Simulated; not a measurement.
# Timings for AlGeHO: PBE, CCSDT(Q) and more

AlGeHO has 4 atoms, and is taken here as neutral and with spin multiplicity 5, which need not be its ground state. A run at the CCSDT(Q)/cc-pVDZ level (64 basis functions) took 89 s, on 1 thread of an Arm Neoverse V1. Every run below took under five minutes.

Neighbour distances: Al–Ge 2.42 Å, Al–O 1.65 Å, O–H 0.95 Å. Single points, computed with an electronic-structure code. Hardware for each run: 1 thread of an Arm Neoverse V1.

| Method | Basis | Energy (hartree) | Correlation energy (hartree) | Dipole (D) | Wall time | Notes |
| --- | --- | --- | --- | --- | --- | --- |
| BLYP | cc-pVDZ (64 functions) | −2395.15142 | – | – | 13 s | unrestricted |
| PBE | cc-pVDZ (64 functions) | −2394.57926 | – | – | 5.5 s | unrestricted |
| r²SCAN | cc-pVDZ (64 functions) | −2395.03762 | – | 1.40 | 16 s | unrestricted; also forces |
| HF | cc-pVDZ (64 functions) | −2392.61910 | – | – | 3.1 s | unrestricted |
| B3LYP | cc-pVDZ (64 functions) | −2395.16442 | – | – | 3.8 s | unrestricted |
| HSE06 | cc-pVDZ (64 functions) | −2394.64557 | – | – | 9.0 s | unrestricted |
| PBE0 | cc-pVDZ (64 functions) | −2394.65335 | – | 1.39 | 4.4 s | unrestricted; also forces |
| B2PLYP | cc-pVDZ (64 functions) | −2394.50271 | – | – | 7.5 s | 20 frozen orbitals; unrestricted |
| MP2 | 6-31G* (71 functions) | −2392.61618 | −0.27354 | – | 9.0 s | 20 frozen orbitals; restricted open-shell; also forces |
| RPA@PBE | cc-pVDZ (64 functions) | −2393.05559 | −0.47041 | – | 10 s | 20 frozen orbitals; unrestricted |
| SC-NEVPT2(12,11) | cc-pVDZ (64 functions) | −2392.88052 | – | – | 25 s | frozen core; restricted open-shell |
| CCSD(T) | cc-pVDZ (64 functions) | −2392.93050 | −0.31140 | – | 30 s | 20 frozen orbitals; unrestricted; also forces |
| BCCD(T) | cc-pVDZ (64 functions) | −2392.93057 | −0.31147 | – | 25 s | 20 frozen orbitals; unrestricted |
| CCSDT | STO-3G (33 functions) | −2365.04188 | −0.08278 | – | 4.7 s | 20 frozen orbitals; unrestricted; also forces |
| CCSDT(Q) | cc-pVDZ (64 functions) | −2392.93271 | −0.31361 | – | 89 s | 20 frozen orbitals; unrestricted |

No ratio to PBE/cc-pVDZ is drawn for the higher levels, because of different settings or searches for a lower state. CCSDT(Q)/cc-pVDZ lies 2.21 millihartree below CCSD(T)/cc-pVDZ.

The CCSDT(Q)/cc-pVDZ run was launched with `dft run in.yaml --threads 1 --pin off --events-out ev --progress --plain --max-ram 2393MiB`.

Each time is the wall time of a single run on a host shared with other jobs, which makes it rough. The program was a development build of December 2026, and later builds may differ in speed. Unless noted, its times include a search for a lower state from other starts. Results belong to these settings; their convergence is not shown here.
